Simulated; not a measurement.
C2H7BN at 11 levels of theory: results, times and hardware

C2H7BN (SMILES CC[B]N) has 11 atoms, and is taken here as neutral and with spin multiplicity 2. A run at the CCSD(T)/def2-TZVPP level (222 basis functions) finished in 5.5 min, on 4 threads of an Intel Xeon Platinum 8488C (Sapphire Rapids).

Neighbour distances include: C–C 1.53 Å, B–N 1.38 Å, B–C 1.56 Å, N–H 1.01 Å. Single points, run with an electronic-structure code. Settings: unrestricted. Hardware for each run: 4 threads of an Intel Xeon Platinum 8488C (Sapphire Rapids).

Method      Basis                       Energy (hartree)  Correlation energy (hartree)  Dipole (D)  Wall time  Notes
LDA         def2-TZVPP (222 functions)  −158.55772        –                             –           1.1 s
BLYP-D4     def2-TZVPP (222 functions)  −159.99813        –                             –           1.7 s
B97M-V      def2-TZVPP (222 functions)  −160.06745        –                             –           4.9 s
r²SCAN-D4   def2-TZVPP (222 functions)  −159.96965        –                             1.88        2.7 s      also forces
HSE06-D4    def2-TZVPP (222 functions)  −159.86113        –                             –           2.9 s
PBE0-D4     def2-TZVPP (222 functions)  −159.87151        –                             –           3.0 s
r²SCANh-D4  def2-TZVPP (222 functions)  −159.96428        –                             –           3.7 s
PBE-QIDH    def2-TZVPP (222 functions)  −159.84162        –                             –           4.6 s      4 frozen orbitals
MP2         def2-QZVPP (438 functions)  −159.69151        −0.68490                      –           14 s       4 frozen orbitals
RPA@PBE     def2-TZVPP (222 functions)  −160.05452        −1.09240                      –           4.1 s      4 frozen orbitals
CCSD(T)     def2-TZVPP (222 functions)  −159.70851        −0.70959                      –           5.5 min    4 frozen orbitals

No ratio to LDA/def2-TZVPP is drawn for the higher levels, because of different settings or searches for a lower state.

The CCSD(T)/def2-TZVPP run was launched with:
    dft run in.yaml --threads 4 --pin off --events-out ev --progress --plain --max-ram 10444MiB

Times are wall-clock times, each measured once on a host shared with other jobs, which makes it rough. The times of the program are those of a development build of December 2026. Unless noted, its times include a search for a lower state from other starts. The results hold for the settings shown, and need not be converged.
